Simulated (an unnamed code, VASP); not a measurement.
Timings for SrBr2: PBE, G₀W₀@PBE and more

The system is a crystal of composition SrBr2. A run at the G₀W₀@PBE level (3 atoms, 4×4×4 k mesh) finished in 4.2 min in the unnamed code, on 2 threads of an Intel Xeon 6975P-C (Granite Rapids).

Cell: 3 atoms, space group Fm-3m, edges of 5.236 Å, angles of 60°, 33.84 Å³ per atom. Single points, run with the unnamed code. Settings: no spin polarisation.

Method      Basis                               k mesh  Gap (eV)  Pressure (GPa)  Correlation energy (eV/atom)  Wall time  Hardware                                            Notes
PBE         PAW, 420 eV                         6×6×6   4.19      0.6             –                             0.77 s     4 threads, Arm Neoverse V1                          also forces, stress and bands on a path
PBEsol      PAW, 420 eV                         4×4×4   4.01      −1.2            –                             0.85 s     4 threads, Arm Neoverse N1                          also forces and stress
r²SCAN      PAW, 500 eV                         6×6×6   4.84      0.0             –                             1.9 s      4 threads, Arm Neoverse V1                          also forces, stress and bands on a path
HSE06       PAW, 420 eV                         4×4×4   5.32      0.1             –                             15 s       4 threads, Arm Neoverse N1                          also forces and stress
RPA@PBE     norm-conserving potentials, 925 eV  4×4×4   –         –               −11.394                       3.4 min    1 × NVIDIA H100 + 2 threads, AMD EPYC 7R13 (Zen 3)  response to 193 eV, extrapolated
G₀W₀@HSE06  PAW, 420 eV                         4×4×4   6.69      –               –                             2.4 min    2 threads, Intel Xeon 6975P-C (Granite Rapids)      381 empty bands; screening to 140 eV; contour deformation
G₀W₀@LDA    PAW, 420 eV                         4×4×4   6.00      –               –                             51 s       2 threads, Intel Xeon 6975P-C (Granite Rapids)      381 empty bands; screening to 140 eV; contour deformation
G₀W₀@PBE    PAW, 420 eV                         4×4×4   6.24      –               –                             4.2 min    2 threads, Intel Xeon 6975P-C (Granite Rapids)      701 empty bands; screening to 210 eV; contour deformation

No ratio to PBE is drawn for the higher levels, since the runs differ in hardware or settings. From PBEsol to HSE06 the gap goes from 4.01 to 5.32 eV. The 6.69 eV of G₀W₀@HSE06 is a quasiparticle gap; its starting point has 5.32 eV.

Another cell: 3 atoms, space group Immm, edges of 5.237, 5.237 and 5.389 Å, angles of 59°, 59° and 58.1°, 33.81 Å³ per atom. Single points with forces and stress, computed with VASP 6.6.1. Settings: no spin polarisation. Each run used 1 MPI rank on an Intel Xeon.

Method  Basis                    k mesh  Gap (eV)  Pressure (GPa)  Notes
PBE     PAW (Br, Sr_sv), 500 eV  6×6×6   4.19      0.7
r²SCAN  PAW (Br, Sr_sv), 550 eV  6×6×6   4.84      0.1             also fields on a grid
HSE06   PAW (Br, Sr_sv), 400 eV  4×4×4   5.31      0.2

The G₀W₀@PBE run was launched with:
    dft run input.yaml --threads 2 --pin off --max-ram 3686MiB --backend cpu --events-out ev --progress --plain --runs-dir out

Each time is the wall time of a single run on a shared host, where other jobs can slow it. Other jobs may have used the GPU too. The unnamed code was a development build of December 2026, and later builds may differ in speed. Gaps are read on the k mesh, which can miss the band edges. The results hold for the settings shown, and need not be converged.
